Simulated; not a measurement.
# How long does HSE06 take for NaH?

The system is a slab of composition NaH. A run at the HSE06 level (2 atoms, 6×6×1 k mesh) finished in 45 s, on 4 threads of an Arm Neoverse N1. Every run below took under five minutes.

Cell: 2 atoms, edges of 3.727, 3.727 and 24.600 Å, angles of 90°, 90° and 120°. Single points with forces and stress, run with an electronic-structure code. Settings: no spin polarisation. Hardware for each run: 4 threads of an Arm Neoverse N1.

| Method | Basis | k mesh | Gap (eV) | Wall time | Notes |
| --- | --- | --- | --- | --- | --- |
| PBE | PAW, 420 eV | 12×12×1 | 3.32 | 4.5 s | also bands on a path |
| r²SCAN | PAW, 500 eV | 12×12×1 | 3.87 | 9.4 s | also bands on a path and fields on a grid |
| HSE06 | PAW, 420 eV | 6×6×1 | 4.18 | 45 s | also bands on a path and fields on a grid |
| LC-ωPBE | PAW, 420 eV | 6×6×1 | 8.44 | 80 s |  |
| PBE0 | PAW, 420 eV | 6×6×1 | 4.87 | 44 s | also bands on a path |

No ratio to PBE is drawn for the higher levels, since the runs differ in settings.

The HSE06 run was launched with `dft run input.yaml --threads 4 --pin off --max-ram 5529MiB --backend cpu --events-out ev --progress --plain --runs-dir out`.

Times are wall-clock times, each measured once on a shared host, where other jobs can slow it. The times of the program are those of a development build of December 2026. Gaps lie between the cell's highest filled and lowest empty level on the k mesh. Results belong to these settings; their convergence is not shown here.
